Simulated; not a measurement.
# How long does CCSD(T) take for CH4GaO?

CH4GaO has 7 atoms, and is taken here with a charge of −1 and with spin multiplicity 1. A run at the CCSD(T)/def2-TZVPPD level (199 basis functions) finished in 1.8 min, on 2 threads of an Arm Neoverse V1. Every run below took under five minutes.

Neighbour distances: Ga–C 1.76 Å, Ga–H 1.57 Å, O–H 0.96 to 1.01 Å, C–H 1.09 Å. No bond of normal length joins CH2Ga and H2O, which come within 1.90 Å. Single points, computed with an electronic-structure code. Settings: def2-TZVPPD (199 functions). Hardware for each run: 2 threads of an Arm Neoverse V1.
- PBE-D4: 2.7 s; energy −2040.14686 hartree
- r²SCAN-D4: 6.0 s; energy −2040.49015 hartree
- B3LYP-D4: 4.0 s; energy −2040.62816 hartree
- PBE0-D4: 3.6 s; energy −2040.17512 hartree, HOMO–LUMO gap 3.34 eV
- ωB97M-V: 13 s; energy −2040.39911 hartree
- CCSD(T) (11 frozen orbitals): 1.8 min; energy −2038.96738 hartree, correlation energy −0.74834 hartree

On like hardware and at like settings, r²SCAN-D4 took about 2.2 times as long as PBE-D4, ωB97M-V about 4.8 times and CCSD(T) about 40 times.

The CCSD(T) run was launched with `dft run in.yaml --threads 2 --pin off --events-out ev --progress --plain --max-ram 4352MiB`.

Each time is the wall time of a single run on a host shared with other jobs, which makes it rough. The program was a development build of December 2026, and later builds may differ in speed. Unless noted, its times include a search for a lower state from other starts. The results hold for the settings shown, and need not be converged.
